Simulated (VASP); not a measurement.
# How long does r²SCAN take for BC35?

The system is a supercell of composition BC35 with a charge of −1 per cell. A run at the r²SCAN level (36 atoms, 3×3×3 k mesh) finished in 18 min in VASP, with 1 MPI rank on an Intel Xeon Platinum 8559C (Emerald Rapids).

Cell: 36 atoms, edges of 7.410, 7.410 and 6.790 Å, angles of 90°, 90° and 120°, 8.97 Å³ per atom. Single points with forces and stress, computed with VASP 6.6.1. Settings: a 3×3×3 k mesh; no spin polarisation.
- PBE (plane waves to 520 eV with PAW (B, C)): 2.5 min with 1 MPI rank on an Intel Xeon 6975P-C (Granite Rapids); largest force 0.024 eV/Å
- r²SCAN (plane waves to 580 eV with PAW (B, C); also field gradients): 18 min with 1 MPI rank on an Intel Xeon Platinum 8559C (Emerald Rapids); largest force 0.049 eV/Å

No cost ratio is given, since the runs differ in hardware and settings. The time of r²SCAN includes a first step with PBE, which took 3.8 min.

Each step of the r²SCAN run was launched with `mpirun -np 1 vasp_std > vasp.out`.

Times are wall-clock times, each measured once on a host shared with other jobs, which makes it rough. The results hold for the settings shown, and need not be converged.
